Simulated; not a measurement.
# The cost of calculations on CBClF

CBClF has 4 atoms, and is taken here with a charge of +1 and with spin multiplicity 1. A run at the CCSD(T)/def2-TZVPP level (135 basis functions) took 10 s, on 2 threads of an AMD EPYC 9R45 (Zen 5). Every run below took under a minute.

Neighbour distances: Cl–F 1.66 Å, C–Cl 1.51 Å, B–C 1.56 Å. Single points, computed with an electronic-structure code. Settings: def2-TZVPP (135 functions). Each one ran with 2 threads of an AMD EPYC 9R45 (Zen 5).
- PBE-D4: 0.55 s; energy −622.07479 hartree
- r²SCAN-D4: 0.95 s; energy −622.31155 hartree
- B3LYP-D4: 0.60 s; energy −622.43381 hartree
- PBE0-D4: 0.55 s; energy −622.08148 hartree, HOMO–LUMO gap 2.79 eV
- ωB97M-V: 1.6 s; energy −622.33862 hartree
- CCSD(T) (8 frozen orbitals): 10 s; energy −621.62602 hartree, correlation energy −0.75168 hartree

With matching settings and hardware, CCSD(T) took about 6.3 times as long as ωB97M-V. The T1 diagnostic reaches 0.046, so coupled cluster is less dependable here than usual.

The CCSD(T) run was launched with `dft run in.yaml --threads 2 --pin off --events-out ev --progress --plain --max-ram 4352MiB`.

Each time is the wall time of a single run on a host shared with other jobs, which makes it rough. The times of the program are those of a development build of December 2026. Unless noted, its times include a search for a lower state from other starts. The results hold for the settings shown, and need not be converged.
